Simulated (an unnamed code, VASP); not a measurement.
# The cost of calculations on Mg3SnSe4

The system is a crystal of composition Mg3SnSe4. A relaxation of cell and atoms at the r²SCAN+rVV10 level (8 atoms, 6×6×6 k mesh) finished in 57 min in VASP, with 1 MPI rank on an Intel Xeon.

Starting cell: 8 atoms, space group I-43m, edges of 6.038 Å, angles of 109.5°, 21.19 Å³ per atom. Relaxation of cell and atoms, run with VASP 6.6.1. Settings: plane waves to 660 eV with PAW (Mg, Se, Sn_d); a 6×6×6 k mesh; no spin polarisation. r²SCAN+rVV10 took 57 min with 1 MPI rank on an Intel Xeon. Result: relaxed volume 21.51 Å³/atom, gap 0.20 eV.

The time of r²SCAN+rVV10 includes a first relaxation with PBE, which took 9.0 min.

Starting cell: 8 atoms, space group P1, edges of 6.094, 6.073 and 6.014 Å, angles of 109.7°, 108.9° and 110.5°, 21.21 Å³ per atom. Relaxation of cell and atoms, run with the unnamed code. Settings: plane waves to 420 eV with PAW; a 4×4×4 k mesh; no spin polarisation; PBEsol. Result: relaxed volume 22.16 Å³/atom, no gap.

Each step of the r²SCAN+rVV10 run was launched with `mpirun -np 1 vasp_std > vasp.out`.

Times are wall-clock times, each measured once on a host shared with other jobs, which makes it rough. Gaps are read on the k mesh, which can miss the band edges. Results belong to these settings; their convergence is not shown here.
